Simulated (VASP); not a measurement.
# What PBE and r²SCAN cost for BaN

The system is a crystal of composition BaN. A run at the r²SCAN-D3(BJ) level (2 atoms, 4×4×4 k mesh) finished in 52 s in VASP, with 1 MPI rank on an Intel Xeon Platinum 8488C (Sapphire Rapids). Every run below took under a minute.

Cell: 2 atoms, space group Fm-3m, edges of 4.048 Å, angles of 60°, 23.45 Å³ per atom. Single points with populations, computed with VASP 6.6.1. Settings: spin-polarised.

| Method | Basis | k mesh | Gap (eV) | Pressure (GPa) | Net moment (μB) | Wall time | Hardware | Notes |
| --- | --- | --- | --- | --- | --- | --- | --- | --- |
| PBE | PAW (Ba_sv, N), 600 eV | 6×6×6 | none | 0.1 | 1.00 | 12 s | 1 MPI rank, Intel Xeon 6975P-C (Granite Rapids) |  |
| r²SCAN-D3(BJ) | PAW (Ba_sv, N), 660 eV | 4×4×4 | none | −1.2 | 1.00 | 52 s | 1 MPI rank, Intel Xeon Platinum 8488C (Sapphire Rapids) | also fields on a grid |

No ratio is drawn from the two times, since the runs differ in hardware and settings. The time of r²SCAN-D3(BJ) includes a first step with PBE, which took 13 s.

Each step of the r²SCAN-D3(BJ) run was launched with `mpirun -np 1 vasp_std > vasp.out`.

Times are wall-clock times, each measured once on a shared host, where other jobs can slow it. The 4×4×4 mesh is coarse, and a denser one would cost more. The results hold for the settings shown, and need not be converged.
